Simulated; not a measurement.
C2H8NSb at 8 levels of theory: results, times and hardware

C2H8NSb (SMILES CC[NH][SbH2]) has 12 atoms, and is taken here as neutral and with spin multiplicity 1. A run at the CCSD(T)/def2-TZVPP level (255 basis functions) took 4.7 min, on 4 threads of an Arm Neoverse V1. Every run below took under five minutes.

Neighbour distances include: Sb–N 2.03 Å, C–N 1.45 Å, C–C 1.52 Å, Sb–H 1.71 to 1.73 Å. Single points, run with an electronic-structure code. Settings: core potential. Hardware for each run: 4 threads of an Arm Neoverse V1.

Method     Basis                       Energy (hartree)  Correlation energy (hartree)  HOMO–LUMO gap (eV)  Dipole (D)  Wall time  Notes
PBE-D4     def2-TZVPP (255 functions)  −375.88297        –                             4.06                0.84        2.9 s      also forces
r²SCAN-D4  def2-TZVPP (255 functions)  −376.07669        –                             4.60                0.85        6.0 s      also forces
PBE0-D4    def2-TZVPP (255 functions)  −375.91228        –                             6.17                –           3.4 s
ωB97M-V    def2-TZVPP (255 functions)  −375.94653        –                             10.09               0.80        13 s       also forces
ωB97X-V    def2-TZVPP (255 functions)  −376.00614        –                             10.44               –           9.0 s
B2PLYP     def2-TZVPP (255 functions)  −375.73050        –                             –                   –           7.0 s      7 frozen orbitals
MP2        def2-QZVPP (493 functions)  −375.34473        −1.20413                      –                   –           28 s       7 frozen orbitals
CCSD(T)    def2-TZVPP (255 functions)  −375.12455        −0.99304                      –                   –           4.7 min    7 frozen orbitals

At the same numerical settings on the same kind of machine, r²SCAN-D4/def2-TZVPP took about 2.1 times as long as PBE-D4/def2-TZVPP, and ωB97M-V/def2-TZVPP about 4.5 times. No ratio to PBE-D4/def2-TZVPP is drawn for the other higher levels, since the runs differ in settings.

The CCSD(T)/def2-TZVPP run was launched with:
    dft run in.yaml --threads 4 --pin off --events-out ev --progress --plain --max-ram 10444MiB

Times are wall-clock times, each measured once on a host shared with other jobs, which makes it rough. The program was a development build of December 2026, and later builds may differ in speed. Unless noted, its times include a search for a lower state from other starts. The results hold for the settings shown, and need not be converged.
